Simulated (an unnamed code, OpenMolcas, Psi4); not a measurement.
Timings for CF3O3S: PBE, CCSD(T) and more

CF3O3S has 8 atoms, and is taken here as neutral and with spin multiplicity 2. A run at the CCSD(T)/def2-SVP level (116 basis functions) took 52 s in the unnamed code, on 8 threads of an Arm Neoverse V2. Every run below took under five minutes.

Neighbour distances: S–O 1.48 Å, C–S 1.87 Å, C–F 1.32 Å. Single points, computed with the unnamed code. Settings: def2-SVP (116 functions); unrestricted. Each run used 8 threads of an Arm Neoverse V2.

Method   Energy (hartree)  Correlation energy (hartree)  Wall time  Notes
BLYP     −960.73521        –                             1.5 s
PBE      −960.09616        –                             1.8 s
r²SCAN   −960.52088        –                             3.6 s
HF       −957.51315        –                             5.1 s
B3LYP    −960.78139        –                             1.9 s
PBE0-D4  −960.09421        –                             2.0 s
ωB97M-V  −960.61271        –                             6.9 s
B2PLYP   −960.19004        –                             7.5 s      12 frozen orbitals
MP2      −958.85863        −1.34548                      7.8 s      12 frozen orbitals
RPA@PBE  −959.42949        −2.02889                      3.3 s      12 frozen orbitals
CCSD(T)  −958.93425        −1.42109                      52 s       12 frozen orbitals

No ratio to PBE is drawn for the higher levels, because of different settings or searches for a lower state. MP2 gives 95 % of the correlation energy of CCSD(T). The T1 diagnostic reaches 0.056, so coupled cluster is less dependable here than usual.

Another geometry was used too. Neighbour distances: S–O 1.45 Å, C–S 1.85 Å, C–F 1.34 Å. Single points, computed with Psi4 1.11. Settings: def2-SVP (116 functions); unrestricted.

Method  Energy (hartree)  Correlation energy (hartree)  Dipole (D)  Notes
PBE     −960.08323        –                             0.09
M06-L   −960.71494        –                             0.17        also forces
HF      −957.45263        –                             1.67        also forces
PBE0    −960.04420        –                             1.89        also forces
B2PLYP  −960.14539        –                             –           12 frozen orbitals; density fitting for correlation
MP2     −958.84399        −1.39136                      –           12 frozen orbitals
MP3     −958.81764        −1.36501                      –           12 frozen orbitals

The geometry is the same as just above. Single points, run with OpenMolcas 26.06. Settings: def2-SVP (116 functions); unrestricted. Each one ran with 1 thread of an Arm Neoverse V1.

Method  Energy (hartree)  Dipole (D)
PBE     −960.08323        0.09
r²SCAN  −960.51105        0.15
HF      −957.45263        1.67
PBE0    −960.07861        0.17

The CCSD(T) run was launched with:
    dft run molecule.yaml --threads 8 --pin off --max-ram 17400MiB --events-out events.jsonl --progress --plain --runs-dir runs

Times are wall-clock times, each measured once on a host shared with other jobs, which makes it rough. The unnamed code was a development build of December 2026, and later builds may differ in speed. Unless noted, its times include a search for a lower state from other starts. Results belong to these settings; their convergence is not shown here.
